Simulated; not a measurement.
CH5BSi2 at 6 levels of theory: results, times and hardware

CH5BSi2 has 9 atoms, and is taken here as neutral and with spin multiplicity 1. A run at the CCSD(T)/def2-TZVPP level (216 basis functions) finished in 2.6 min, on 2 threads of an AMD EPYC 7571. Every run below took under five minutes.

Neighbour distances include: Si–Si 2.40 Å, Si–C 1.77 Å, B–Si 2.01 Å, Si–H 1.50 Å. Single points, run with an electronic-structure code. Settings: def2-TZVPP (216 functions). Each one ran with 2 threads of an AMD EPYC 7571.

Method     Energy (hartree)  Correlation energy (hartree)  HOMO–LUMO gap (eV)  Wall time  Notes
PBE-D4     −644.52093        –                             –                   8.0 s
r²SCAN-D4  −644.81392        –                             –                   15 s
B3LYP-D4   −644.96506        –                             –                   9.0 s
PBE0-D4    −644.58476        –                             5.16                11 s
ωB97M-V    −644.82562        –                             –                   32 s
CCSD(T)    −643.84761        −0.58005                      –                   2.6 min    12 frozen orbitals

On like hardware and at like settings, r²SCAN-D4 took about 1.8 times as long as PBE-D4, ωB97M-V about 4.0 times and CCSD(T) about 20 times.

The CCSD(T) run was launched with:
    dft run in.yaml --threads 2 --pin off --events-out ev --progress --plain --max-ram 4352MiB

Each time is the wall time of a single run on a host shared with other jobs, which makes it rough. The program was a development build of December 2026, and later builds may differ in speed. Unless noted, its times include a search for a lower state from other starts. The results hold for the settings shown, and need not be converged.
